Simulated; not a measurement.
# HgBr: results and run times by method

The system is a crystal of composition HgBr. A relaxation of cell and atoms at the r²SCAN level (2 atoms, 6×6×6 k mesh) needed 27 s, on 1 thread of an Arm Neoverse V2. Every run below took under a minute.

Starting cell: 2 atoms, space group F-43m, edges of 4.487 Å, angles of 60°, 31.93 Å³ per atom. Relaxations of cell and atoms, run with an electronic-structure code. Settings: a 6×6×6 k mesh; no spin polarisation.

| Method | Basis | Relaxed volume (Å³/atom) | Gap (eV) | Wall time | Hardware |
| --- | --- | --- | --- | --- | --- |
| PBE | PAW, 420 eV | 40.66 | none | 8.7 s | 1 thread, Intel Xeon 6975P-C (Granite Rapids) |
| r²SCAN | PAW, 500 eV | 39.15 | none | 27 s | 1 thread, Arm Neoverse V2 |

No ratio is drawn from the two times, since the runs differ in hardware and settings.

The r²SCAN run was launched with `dft run input.yaml --threads 1 --pin off --max-ram 3072MiB --backend cpu --events-out ev --progress --plain --runs-dir out`.

Each time is the wall time of a single run on a host shared with other jobs, which makes it rough. The times of the program are those of a development build of December 2026. The results hold for the settings shown, and need not be converged.
